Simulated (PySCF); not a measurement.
# How long does MP2 take for C4H5OSe?

C4H5OSe (SMILES C=CC(=O)C[Se-]) has 11 atoms, and is taken here with a charge of −1 and with spin multiplicity 1. A run at the MP2/def2-SVP level (127 basis functions) needed 76 s in PySCF, on 1 thread of an Intel Xeon at 2.7 GHz. Every run below took under five minutes.

Neighbour distances: C–Se 1.97 Å, C–O 1.22 Å, C–C 1.33 to 1.49 Å, C–H 1.08 to 1.09 Å. Single points with forces, run with PySCF 2.14.0. Hardware for each run: 1 thread of an Intel Xeon at 2.7 GHz.
- PBE (def2-SVPD, 184 functions): 3.1 min; energy −2631.15728 hartree, HOMO–LUMO gap 1.57 eV
- r²SCAN (6-31G, 82 functions): 72 s; energy −2631.64309 hartree, HOMO–LUMO gap 1.86 eV
- HF (def2-SVP, 127 functions): 26 s; energy −2628.61237 hartree, HOMO–LUMO gap 9.21 eV
- B3LYP (6-31G*, 120 functions; Cartesian functions): 99 s; energy −2631.97209 hartree, HOMO–LUMO gap 3.08 eV
- PBE0 (def2-SVP, 127 functions): 86 s; energy −2631.21164 hartree, HOMO–LUMO gap 3.29 eV
- MP2 (def2-SVP, 127 functions; 14 frozen orbitals): 76 s; energy −2629.55947 hartree, correlation energy −0.94710 hartree

On like hardware and at like settings, MP2/def2-SVP took about 0.88 times as long as PBE0/def2-SVP. A ratio under one can come from fewer iterations or a quieter host. The highest filled level lies above zero in at least one run, where the extra charge is then held only by the finite basis.

The MP2/def2-SVP run was launched with `OMP_NUM_THREADS=1 python run.py`.

Each time is the wall time of a single run on a shared host, where other jobs can slow it. Results belong to these settings; their convergence is not shown here.
